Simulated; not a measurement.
C2H7GeLi: results and run times by method

C2H7GeLi (SMILES [Li][GeH]([CH3])[CH3]) has 11 atoms, and is taken here as neutral and with spin multiplicity 1. A run at the CCSD(T)/def2-SVP level (104 basis functions) took 11 s, on 2 threads of an Arm Neoverse V1. Every run below took under a minute.

Neighbour distances: Ge–C 1.99 Å, Li–Ge 2.48 Å, Ge–H 1.57 Å, C–H 1.10 Å. Single points, run with an electronic-structure code. Hardware for each run: 2 threads of an Arm Neoverse V1.

Method   Basis                       Energy (hartree)  Correlation energy (hartree)  HOMO–LUMO gap (eV)  Dipole (D)  Wall time  Notes
PBE0     def2-TZVPD (208 functions)  −2164.59238       –                             3.71                6.74        8.4 s      also forces
MP2      def2-TZVPP (227 functions)  −2163.32059       −0.66910                      –                   –           5.7 s      11 frozen orbitals
CCSD(T)  def2-SVP (104 functions)    −2162.88795       −0.59557                      –                   –           11 s       11 frozen orbitals

No ratio to PBE0/def2-TZVPD is drawn for MP2/def2-TZVPP or CCSD(T)/def2-SVP, since the runs differ in settings.

Another geometry was used too. Neighbour distances: Ge–C 2.01 Å, Li–Ge 2.41 Å, Ge–H 1.57 Å, C–H 1.09 Å. Single point, computed with an electronic-structure code. Settings: def2-SVP (104 functions); no search from other starts. r²SCAN-D4 took 2.5 s on 2 threads of an Arm Neoverse V1. Result: energy −2164.55309 hartree.

The CCSD(T)/def2-SVP run was launched with:
    dft run input.yaml --threads 2 --pin off --max-ram 4350MiB --events-out events.jsonl --progress --plain --runs-dir runs

Times are wall-clock times, each measured once on a host shared with other jobs, which makes it rough. The program was a development build of December 2026, and later builds may differ in speed. Unless noted, its times include a search for a lower state from other starts. Results belong to these settings; their convergence is not shown here.
